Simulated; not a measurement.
# What r²SCAN and CCSD(T) cost for C5H4F3NO

C5H4F3NO (SMILES Nc1ccoc1C(F)(F)F) has 14 atoms, and is taken here as neutral and with spin multiplicity 1. A run at the CCSD(T)/def2-SVP level (160 basis functions) took 3.0 min, on 2 threads of an Arm Neoverse V2.

Neighbour distances include: C–F 1.35 to 1.36 Å, C–O 1.34 to 1.37 Å, C–N 1.38 Å, C–C 1.37 to 1.47 Å. Single points, run with an electronic-structure code. Each one ran with 2 threads of an Arm Neoverse V2.

| Method | Basis | Energy (hartree) | Correlation energy (hartree) | Wall time | Notes |
| --- | --- | --- | --- | --- | --- |
| MP2 | def2-TZVPP (366 functions) | −621.49336 | −1.96329 | 29 s | 10 frozen orbitals |
| CCSD(T) | def2-SVP (160 functions) | −620.41804 | −1.62818 | 3.0 min | 10 frozen orbitals |

No ratio is drawn from the two times, since the runs differ in settings.

Another geometry was used too. Neighbour distances include: C–F 1.34 to 1.35 Å, C–O 1.33 to 1.36 Å, C–N 1.37 Å, C–C 1.36 to 1.48 Å. Single point, run with an electronic-structure code. Settings: def2-SVP (160 functions); no search from other starts. r²SCAN-D4 took 4.8 s on 2 threads of an Arm Neoverse V2. Result: energy −621.66616 hartree, HOMO–LUMO gap 4.46 eV.

The CCSD(T)/def2-SVP run was launched with `dft run input.yaml --threads 2 --pin off --max-ram 5220MiB --events-out events.jsonl --progress --plain --runs-dir runs`.

Each time is the wall time of a single run on a host shared with other jobs, which makes it rough. The times of the program are those of a development build of December 2026. Unless noted, its times include a search for a lower state from other starts. The results hold for the settings shown, and need not be converged.
